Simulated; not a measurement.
# GeH5OF: results and run times by method

GeH5OF has 8 atoms, and is taken here as neutral and with spin multiplicity 1. A run at the CCSD(T)/def2-TZVPP level (180 basis functions) took 50 s, on 4 threads of an Arm Neoverse V1. Every run below took under a minute.

Neighbour distances: Ge–F 2.07 Å, Ge–O 2.01 Å, Ge–H 1.53 to 1.56 Å, O–H 0.96 to 1.07 Å. The geometry comes from a search for a transition state. Single points, run with an electronic-structure code. Each run used 4 threads of an Arm Neoverse V1.

| Method | Basis | Energy (hartree) | Correlation energy (hartree) | HOMO–LUMO gap (eV) | Wall time | Notes |
| --- | --- | --- | --- | --- | --- | --- |
| BLYP-D4 | def2-TZVPP (180 functions) | −2255.18386 | – | – | 1.2 s |  |
| PBE-D4 | def2-TZVPP (180 functions) | −2254.65565 | – | – | 1.2 s |  |
| B97M-V | def2-TZVPP (180 functions) | −2254.69875 | – | – | 4.7 s |  |
| r²SCAN-D4 | def2-TZVPP (180 functions) | −2255.06090 | – | – | 2.4 s |  |
| HF | STO-3G (33 functions) | −2226.44731 | – | – | 0.10 s |  |
| B3LYP-D4 | def2-TZVPP (180 functions) | −2255.20718 | – | – | 2.4 s |  |
| PBE0-D4 | def2-TZVPP (180 functions) | −2254.70820 | – | 7.87 | 2.5 s |  |
| ωB97M-V | def2-TZVPP (180 functions) | −2254.96725 | – | – | 6.0 s |  |
| PBE-QIDH | def2-TZVPP (180 functions) | −2254.35894 | – | – | 2.9 s | 11 frozen orbitals |
| MP2 | def2-QZVPP (353 functions) | −2253.79356 | −1.10999 | – | 11 s | 11 frozen orbitals |
| RPA@PBE | def2-TZVPP (180 functions) | −2253.81897 | −1.24883 | – | 2.6 s | 11 frozen orbitals |
| CCSD(T) | def2-TZVPP (180 functions) | −2253.47327 | −0.84066 | – | 50 s | 11 frozen orbitals |

At the same numerical settings on the same kind of machine, PBE-QIDH/def2-TZVPP took about 2.4 times as long as PBE-D4/def2-TZVPP, RPA@PBE/def2-TZVPP about 2.1 times and CCSD(T)/def2-TZVPP about 41 times. No ratio to PBE-D4/def2-TZVPP is drawn for MP2/def2-QZVPP, since the runs differ in settings.

The CCSD(T)/def2-TZVPP run was launched with `dft run in.yaml --threads 4 --pin off --events-out ev --progress --plain --max-ram 9574MiB`.

Times are wall-clock times, each measured once on a host shared with other jobs, which makes it rough. The times of the program are those of a development build of December 2026. Unless noted, its times include a search for a lower state from other starts. The results hold for the settings shown, and need not be converged.
